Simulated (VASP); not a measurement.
# K2Cd: results and run times by method

The system is a crystal of composition K2Cd. A relaxation of cell and atoms at the r²SCAN level (3 atoms, 8×8×8 k mesh) needed 46 min in VASP, with 1 MPI rank on an AMD EPYC (Zen 5).

Starting cell: 3 atoms, space group I4/mmm, edges of 4.211, 4.211 and 8.061 Å, angles of 74.9°, 74.9° and 90°, 44.27 Å³ per atom. Relaxation of cell and atoms, computed with VASP 6.6.1. Settings: plane waves to 600 eV with PAW (Cd, K_sv); an 8×8×8 k mesh; no spin polarisation. r²SCAN took 46 min with 1 MPI rank on an AMD EPYC (Zen 5). Result: relaxed volume 49.91 Å³/atom, no gap.

The time of r²SCAN includes a first step with PBE, which took 80 s.

Another cell: 3 atoms, space group I4/mmm, edges of 4.316, 4.316 and 8.262 Å, angles of 74.9°, 74.9° and 90°, 47.67 Å³ per atom. Single point with forces and stress, computed with VASP 6.6.1. Settings: plane waves to 500 eV with PAW (Cd, K_sv); an 8×8×8 k mesh; no spin polarisation. PBEsol took 87 s with 1 MPI rank on an Intel Xeon. Result: no gap, pressure 0.0 GPa, largest force 0.096 eV/Å.

Each step of the r²SCAN run was launched with `mpirun -np 1 vasp_std > vasp.out`.

Each time is the wall time of a single run on a shared host, where other jobs can slow it. Results belong to these settings; their convergence is not shown here.
